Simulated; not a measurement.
# The cost of calculations on CuNH4O

CuNH4O has 7 atoms, and is taken here as neutral and with spin multiplicity 3, which need not be its ground state. A run at the CCSD(T)/def2-TZVP level (131 basis functions) needed 78 s, on 2 threads of an AMD EPYC 9R45 (Zen 5). Every run below took under five minutes.

Neighbour distances include: Cu–O 1.72 Å, Cu–N 1.78 Å, Cu–H 1.47 Å, O–H 0.96 Å. Single points, computed with an electronic-structure code. Settings: unrestricted. Each run used 2 threads of an AMD EPYC 9R45 (Zen 5).

| Method | Basis | Energy (hartree) | Wall time | Notes |
| --- | --- | --- | --- | --- |
| r²SCAN-D4 | def2-SVP (79 functions) | −1772.39783 | 1.2 s | no search from other starts |
| HF | STO-3G (32 functions) | −1750.41772 | 0.82 s |  |

No cost ratio is given, since the runs differ in settings.

Another geometry was used too. Neighbour distances include: Cu–O 1.77 Å, Cu–N 1.82 Å, Cu–H 1.63 Å, O–H 0.96 Å. Single point, run with an electronic-structure code. Settings: def2-TZVP (131 functions); unrestricted. CCSD(T) (7 frozen orbitals) took 78 s on 2 threads of an AMD EPYC 9R45 (Zen 5). Result: energy −1771.62933 hartree, correlation energy −1.07936 hartree.

The T1 diagnostic reaches 0.074, so coupled cluster is less dependable here than usual.

The CCSD(T)/def2-TZVP run was launched with `dft run input.yaml --threads 2 --pin off --max-ram 5220MiB --events-out events.jsonl --progress --plain --runs-dir runs`.

Times are wall-clock times, each measured once on a shared host, where other jobs can slow it. The program was a development build of December 2026, and later builds may differ in speed. Unless noted, its times include a search for a lower state from other starts. The results hold for the settings shown, and need not be converged.
